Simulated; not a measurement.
# C3Nb3 at 8 levels of theory: results, times and hardware

C3Nb3 has 6 atoms, and is taken here as neutral and with spin multiplicity 2. A run at the MP2/def2-TZVP level (213 basis functions) took 10 s, on 4 threads of an Arm Neoverse V2, building on an earlier run. Every run below took under five minutes.

Neighbour distances: Nb–Nb 2.43 to 2.51 Å, Nb–C 1.98 to 2.48 Å, C–C 1.36 Å. Single points, computed with an electronic-structure code. Settings: unrestricted; no search from other starts. Hardware for each run: 4 threads of an Arm Neoverse V2.

| Method | Basis | Energy (hartree) | Correlation energy (hartree) | Dipole (D) | Wall time | Notes |
| --- | --- | --- | --- | --- | --- | --- |
| LDA | def2-TZVP (213 functions) | −283.80743 | – | – | 3.5 s | core potential; started from an earlier run |
| PBE-D4 | def2-TZVP (213 functions) | −285.08606 | – | 4.58 | 8.0 s | core potential; started from an earlier run; also forces |
| B97M-V | def2-TZVP (213 functions) | −285.13633 | – | – | 33 s | core potential; started from an earlier run |
| r²SCAN-D4 | def2-TZVP (213 functions) | −285.14434 | – | – | 19 s | core potential; started from an earlier run |
| HF | STO-3G (96 functions) | −11259.98387 | – | – | 6.5 s |  |
| PBE0-D4 | def2-TZVP (213 functions) | −284.93288 | – | – | 13 s | core potential; started from an earlier run |
| ωB97X-V | def2-TZVP (213 functions) | −284.87122 | – | – | 91 s | core potential; started from an earlier run |
| MP2 | def2-TZVP (213 functions) | −284.09210 | −1.65088 | – | 10 s | 3 frozen orbitals; core potential; started from an earlier run |

No ratio to PBE-D4/def2-TZVP is drawn for the higher levels, since the runs differ in settings. ⟨S²⟩ of the unrestricted determinant reaches 4.10, against 0.75 for a pure spin state.

The MP2/def2-TZVP run was launched with `dft run in.yaml --threads 4 --pin off --events-out ev --progress --plain --max-ram 4787MiB`.

Each time is the wall time of a single run on a host shared with other jobs, which makes it rough. The times of the program are those of a development build of December 2026. Results belong to these settings; their convergence is not shown here.
